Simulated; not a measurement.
# The cost of calculations on C5H5F3O2

C5H5F3O2 (SMILES O=CC1COC1C(F)(F)F) has 15 atoms, and is taken here as neutral and with spin multiplicity 1. A run at the CCSD(T)/def2-SVP level (165 basis functions) finished in 2.9 min, on 2 threads of an Intel Xeon at 2.7 GHz.

Neighbour distances: C–F 1.34 to 1.35 Å, C–O 1.20 to 1.44 Å, C–C 1.51 to 1.56 Å, C–H 1.10 to 1.12 Å. Single points, computed with an electronic-structure code. Each run used 2 threads of an Intel Xeon at 2.7 GHz.

| Method | Basis | Energy (hartree) | Correlation energy (hartree) | Wall time | Notes |
| --- | --- | --- | --- | --- | --- |
| MP2 | def2-TZVPP (380 functions) | −642.52446 | −2.00141 | 31 s | 10 frozen orbitals |
| CCSD(T) | def2-SVP (165 functions) | −641.41329 | −1.66164 | 2.9 min | 10 frozen orbitals |

No ratio is drawn from the two times, since the runs differ in settings.

Another geometry was used too. Neighbour distances: C–F 1.33 to 1.34 Å, C–O 1.19 to 1.43 Å, C–C 1.50 to 1.54 Å, C–H 1.09 to 1.11 Å. Single point, run with an electronic-structure code. Settings: def2-SVP (165 functions); no search from other starts. r²SCAN-D4 took 3.9 s on 2 threads of an Intel Xeon at 2.7 GHz. Result: energy −642.68064 hartree, HOMO–LUMO gap 4.56 eV.

The CCSD(T)/def2-SVP run was launched with `dft run input.yaml --threads 2 --pin off --max-ram 5220MiB --events-out events.jsonl --progress --plain --runs-dir runs`.

Times are wall-clock times, each measured once on a host shared with other jobs, which makes it rough. The times of the program are those of a development build of December 2026. Unless noted, its times include a search for a lower state from other starts. The results hold for the settings shown, and need not be converged.
